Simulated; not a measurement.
# CH3CuFGa: results and run times by method

CH3CuFGa (SMILES [CH3][Cu-][Ga+][F]) has 7 atoms, and is taken here as neutral and with spin multiplicity 1. A run at the CCSD(T)/def2-SVP level (106 basis functions) finished in 24 s, on 2 threads of an Arm Neoverse V1. Every run below took under a minute.

Neighbour distances: Cu–Ga 2.34 Å, Ga–F 1.76 Å, Cu–C 1.94 Å, C–H 1.10 Å. Single points, run with an electronic-structure code. Each one ran with 2 threads of an Arm Neoverse V1.
- PBE0 (def2-TZVPD, 206 functions; also forces): 14 s; energy −3704.60334 hartree, HOMO–LUMO gap 3.87 eV, dipole 2.09 D
- MP2 (def2-TZVPP, 216 functions; 16 frozen orbitals): 9.0 s; energy −3702.86639 hartree, correlation energy −1.54695 hartree
- CCSD(T) (def2-SVP, 106 functions; 16 frozen orbitals): 24 s; energy −3701.62023 hartree, correlation energy −0.95350 hartree

No ratio to PBE0/def2-TZVPD is drawn for MP2/def2-TZVPP or CCSD(T)/def2-SVP, since the runs differ in settings.

Another geometry was used too. Neighbour distances: Cu–Ga 2.37 Å, Ga–F 1.77 Å, Cu–C 1.99 Å, C–H 1.09 Å. Single point, computed with an electronic-structure code. Settings: def2-SVP (106 functions); no search from other starts. r²SCAN-D4 took 4.5 s on 2 threads of an Arm Neoverse V1. Result: energy −3704.49562 hartree.

The CCSD(T)/def2-SVP run was launched with `dft run input.yaml --threads 2 --pin off --max-ram 4350MiB --events-out events.jsonl --progress --plain --runs-dir runs`.

Times are wall-clock times, each measured once on a shared host, where other jobs can slow it. The program was a development build of December 2026, and later builds may differ in speed. Unless noted, its times include a search for a lower state from other starts. The results hold for the settings shown, and need not be converged.
